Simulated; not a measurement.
# C5H5ClO2Si: results and run times by method

C5H5ClO2Si (SMILES O=C(Cl)c1cc([SiH3])co1) has 14 atoms, and is taken here as neutral and with spin multiplicity 1. A run at the CCSD(T)/def2-SVP level (159 basis functions) needed 51 s, on 4 threads of an Arm Neoverse V1. Every run below took under a minute.

Neighbour distances include: C–Cl 1.79 Å, Si–C 1.87 Å, C–O 1.19 to 1.36 Å, C–C 1.37 to 1.46 Å. Single points, run with an electronic-structure code. Hardware for each run: 4 threads of an Arm Neoverse V1.
- MP2 (def2-TZVPP, 371 functions; 17 frozen orbitals): 16 s; energy −1092.08815 hartree, correlation energy −1.55021 hartree
- CCSD(T) (def2-SVP, 159 functions; 17 frozen orbitals): 51 s; energy −1091.22117 hartree, correlation energy −1.33877 hartree

No ratio is drawn from the two times, since the runs differ in settings.

Another geometry was used too. Neighbour distances include: C–Cl 1.78 Å, Si–C 1.88 Å, C–O 1.19 to 1.36 Å, C–C 1.37 to 1.44 Å. Single point, computed with an electronic-structure code. Settings: def2-SVP (159 functions); no search from other starts. r²SCAN-D4 took 2.7 s on 4 threads of an Arm Neoverse V1. Result: energy −1092.93803 hartree.

The CCSD(T)/def2-SVP run was launched with `dft run input.yaml --threads 4 --pin off --max-ram 7830MiB --events-out events.jsonl --progress --plain --runs-dir runs`.

Each time is the wall time of a single run on a host shared with other jobs, which makes it rough. The program was a development build of December 2026, and later builds may differ in speed. Unless noted, its times include a search for a lower state from other starts. The results hold for the settings shown, and need not be converged.
